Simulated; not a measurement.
# What PBE and CCSD(T) cost for BSiNH3

BSiNH3 has 6 atoms, and is taken here with a charge of −1 and with spin multiplicity 1. A run at the CCSD(T)/def2-TZVPPD level (173 basis functions) finished in 20 s, on 2 threads of an Arm Neoverse V2. Every run below took under a minute.

Neighbour distances: Si–N 1.64 Å, B–N 1.35 Å, Si–H 1.57 Å, B–H 1.22 Å. Single points, computed with an electronic-structure code. Settings: def2-TZVPPD (173 functions). Each one ran with 2 threads of an Arm Neoverse V2.

| Method | Energy (hartree) | Correlation energy (hartree) | HOMO–LUMO gap (eV) | Wall time | Notes |
| --- | --- | --- | --- | --- | --- |
| PBE-D4 | −370.71732 | – | – | 1.9 s |  |
| r²SCAN-D4 | −370.89306 | – | – | 3.2 s |  |
| B3LYP-D4 | −371.01146 | – | – | 2.3 s |  |
| PBE0-D4 | −370.74489 | – | 4.20 | 1.9 s |  |
| ωB97M-V | −370.91388 | – | – | 7.5 s |  |
| CCSD(T) | −370.34474 | −0.48920 | – | 20 s | 7 frozen orbitals |

With matching settings and hardware, r²SCAN-D4 took about 1.7 times as long as PBE-D4, ωB97M-V about 3.9 times and CCSD(T) about 10 times.

The CCSD(T) run was launched with `dft run in.yaml --threads 2 --pin off --events-out ev --progress --plain --max-ram 4352MiB`.

Each time is the wall time of a single run on a shared host, where other jobs can slow it. The program was a development build of December 2026, and later builds may differ in speed. Unless noted, its times include a search for a lower state from other starts. Results belong to these settings; their convergence is not shown here.
